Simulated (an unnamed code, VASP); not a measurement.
# How long does HSE06 take for Cd5Zn5Se10?

The system is an interface cell of composition Cd5Zn5Se10. A run at the HSE06 level (20 atoms, 4×4×1 k mesh) finished in 36 s in the unnamed code, on one NVIDIA H100 GPU and 4 threads of an AMD EPYC 7R13 (Zen 3).

Cell: 20 atoms, edges of 4.299, 4.299 and 27.840 Å, angles of 90°. Single points with forces, populations and analysis of states, run with the unnamed code. Settings: a 4×4×1 k mesh; no spin polarisation. Hardware for each run: one NVIDIA H100 GPU and 4 threads of an AMD EPYC 7R13 (Zen 3).
- r²SCAN (plane waves to 500 eV with PAW): 6.2 s; gap 1.18 eV, largest force 0.050 eV/Å
- HSE06 (plane waves to 420 eV with PAW): 36 s; gap 1.66 eV, largest force 0.037 eV/Å

No ratio is drawn from the two times, since the runs differ in settings.

Another structure of this composition: 20 atoms, edges of 3.977, 3.977 and 35.085 Å, angles of 90°, 90° and 120°. Single point with forces and stress, computed with VASP 6.6.1. Settings: plane waves to 400 eV with PAW (Cd, Se, Zn); a 6×6×1 k mesh; no spin polarisation; PBEsol. Result: gap 0.26 eV, largest force 0.032 eV/Å.

The HSE06 run was launched with `dft run in.yaml --threads 4 --pin off --max-ram 42750MiB --runs-dir r --events-out ev --progress --plain --backend cuda --devices 0, --max-vram 37GiB`.

Times are wall-clock times, each measured once on a shared host, where other jobs can slow it. Other jobs may have used the GPU too. The unnamed code was a development build of December 2026, and later builds may differ in speed. Gaps lie between the cell's highest filled and lowest empty level on the k mesh. The results hold for the settings shown, and need not be converged.
